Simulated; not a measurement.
# How long does CCSD(T) take for CBNSe?

CBNSe (SMILES [C-]#[N+]B=[Se]) has 4 atoms, and is taken here as neutral and with spin multiplicity 1. A run at the CCSD(T)/def2-TZVPP level (141 basis functions) took 14 s, on 1 thread of an Arm Neoverse V1. Every run below took under a minute.

Neighbour distances: B–Se 1.76 Å, C–N 1.20 Å, B–N 1.39 Å. Single points, run with an electronic-structure code. Each one ran with 1 thread of an Arm Neoverse V1.

| Method | Basis | Energy (hartree) | Correlation energy (hartree) | HOMO–LUMO gap (eV) | Dipole (D) | Wall time | Notes |
| --- | --- | --- | --- | --- | --- | --- | --- |
| PBE0 | def2-TZVPD (168 functions) | −2518.86445 | – | 5.52 | 0.58 | 7.2 s | also forces |
| CCSD(T) | def2-TZVPP (141 functions) | −2517.61052 | −0.71005 | – | – | 14 s | 12 frozen orbitals |

No ratio is drawn from the two times, since the runs differ in settings.

Another geometry was used too. Neighbour distances: B–Se 1.71 Å, C–N 1.18 Å, B–N 1.36 Å. Single point, run with an electronic-structure code. Settings: def2-SVP (74 functions); no search from other starts. r²SCAN-D4 took 1.8 s on 1 thread of an Arm Neoverse V1. Result: energy −2518.79792 hartree.

The CCSD(T)/def2-TZVPP run was launched with `dft run input.yaml --threads 1 --pin off --max-ram 2610MiB --events-out events.jsonl --progress --plain --runs-dir runs`.

Each time is the wall time of a single run on a host shared with other jobs, which makes it rough. The program was a development build of December 2026, and later builds may differ in speed. Unless noted, its times include a search for a lower state from other starts. The results hold for the settings shown, and need not be converged.
